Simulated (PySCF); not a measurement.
# C7H12O: results and run times by method

C7H12O (SMILES OCC12CCCC1C2) has 20 atoms, and is taken here as neutral and with spin multiplicity 1. A TDDFT calculation at the PBE0/def2-SVPD level (259 basis functions) finished in 42 s in PySCF, on 1 thread of an AMD EPYC 7B13 (Zen 3). Every run below took under five minutes.

Neighbour distances: C–O 1.41 Å, C–C 1.50 to 1.54 Å, O–H 0.96 Å, C–H 1.08 to 1.10 Å. TDDFT calculations with polarisability, run with PySCF 2.14.0 (with in-house routines). Settings: density fitting. Each one ran with 1 thread of an AMD EPYC 7B13 (Zen 3).

| Method | Basis | Lowest singlet excitation (eV) | HOMO–LUMO gap (eV) | Wall time | Notes |
| --- | --- | --- | --- | --- | --- |
| KT2 | 6-311G** (216 functions) | 6.37 | 6.32 | 66 s | 6 singlets; also fields on a grid |
| PBE0 | def2-SVPD (259 functions) | 6.90 | 8.14 | 42 s | 6 singlets and 2 triplets |

No cost ratio is given, since the runs differ in settings.

Each time is the wall time of a single run on a shared host, where other jobs can slow it. Results belong to these settings; their convergence is not shown here.
